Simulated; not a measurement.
# How long does B2GP-PLYP take for CH4BFGe?

CH4BFGe has 8 atoms, and is taken here with a charge of +1 and with spin multiplicity 2. A run at the B2GP-PLYP/def2-TZVPD level (204 basis functions) took 37 s, on 2 threads of an Arm Neoverse V2.

Neighbour distances include: Ge–C 2.15 Å, B–Ge 1.99 Å, B–F 1.31 Å, B–C 1.49 Å. Single points, run with an electronic-structure code. Each one ran with 2 threads of an Arm Neoverse V2.
- LDA (aug-pcseg-2, 289 functions; restricted open-shell): 13 s; energy −2237.53336 hartree
- r²SCANh-D3(BJ)-ATM (cc-pVTZ, 189 functions; restricted open-shell): 26 s; energy −2241.86444 hartree
- B2GP-PLYP (def2-TZVPD, 204 functions; 12 frozen orbitals; unrestricted; density fitting; also forces): 37 s; energy −2241.28114 hartree

No ratio to LDA/aug-pcseg-2 is drawn for r²SCANh-D3(BJ)-ATM/cc-pVTZ or B2GP-PLYP/def2-TZVPD, since the runs differ in settings.

The B2GP-PLYP/def2-TZVPD run was launched with `dft run in.yaml --threads 2 --pin off --events-out ev --progress --plain --max-ram 4352MiB`.

Each time is the wall time of a single run on a host shared with other jobs, which makes it rough. The program was a development build of December 2026, and later builds may differ in speed. Unless noted, its times include a search for a lower state from other starts. Results belong to these settings; their convergence is not shown here.
